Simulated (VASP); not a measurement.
CdZnTeSe: results and run times by method

The system is an interface cell of composition CdZnTeSe. A run at the HSE06 level (4 atoms, 4×4×2 k mesh) needed 32 min in VASP, with 1 MPI rank on an AMD EPYC (Zen 5).

Cell: 4 atoms, edges of 4.289, 4.289 and 6.081 Å, angles of 90°. Single points with forces and stress, computed with VASP 6.6.1. Settings: plane waves to 400 eV with PAW (Cd, Se, Te, Zn); no spin polarisation.

Method  k mesh  Gap (eV)  Largest force (eV/Å)  Wall time  Hardware                                               Notes
PBEsol  6×6×4   0.55      0.019                 2.0 min    1 MPI rank, Intel Xeon Platinum 8259CL (Cascade Lake)  also fields on a grid
HSE06   4×4×2   1.54      0.023                 32 min     1 MPI rank, AMD EPYC (Zen 5)

No cost ratio is given, since the runs differ in hardware and settings. The time of HSE06 includes a first step with PBE, which took 24 s.

Each step of the HSE06 run was launched with:
    mpirun -np 1 vasp_std > vasp.out

Each time is the wall time of a single run on a shared host, where other jobs can slow it. Gaps lie between the cell's highest filled and lowest empty level on the k mesh. Results belong to these settings; their convergence is not shown here.
